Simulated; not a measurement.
# How long does PBE0 take for CrO3F?

CrO3F has 5 atoms, and is taken here with a charge of −1 and with spin multiplicity 3, which need not be its ground state. A run at the PBE0-D4/def2-TZVPD level (208 basis functions) took 16 s, on 4 threads of an Arm Neoverse V2. Every run below took under a minute.

Neighbour distances: Cr–F 1.79 Å, Cr–O 1.61 Å. Single points, computed with an electronic-structure code. Settings: def2-TZVPD (208 functions); unrestricted; no search from other starts. Each run used 4 threads of an Arm Neoverse V2.

| Method | Energy (hartree) | Wall time | Notes |
| --- | --- | --- | --- |
| PBE-D4 | −1369.75013 | 7.5 s | started from an earlier run |
| r²SCAN-D4 | −1370.10007 | 18 s | started from an earlier run |
| PBE0-D4 | −1369.66702 | 16 s |  |

No ratio to PBE-D4 is drawn for r²SCAN-D4 or PBE0-D4, because of different settings or a start from an earlier run. The highest filled level lies above zero in at least one run, where the extra charge is then held only by the finite basis.

The PBE0-D4 run was launched with `dft run in.yaml --threads 4 --pin off --events-out ev --progress --plain --max-ram 3916MiB`.

Each time is the wall time of a single run on a host shared with other jobs, which makes it rough. The times of the program are those of a development build of December 2026. Results belong to these settings; their convergence is not shown here.
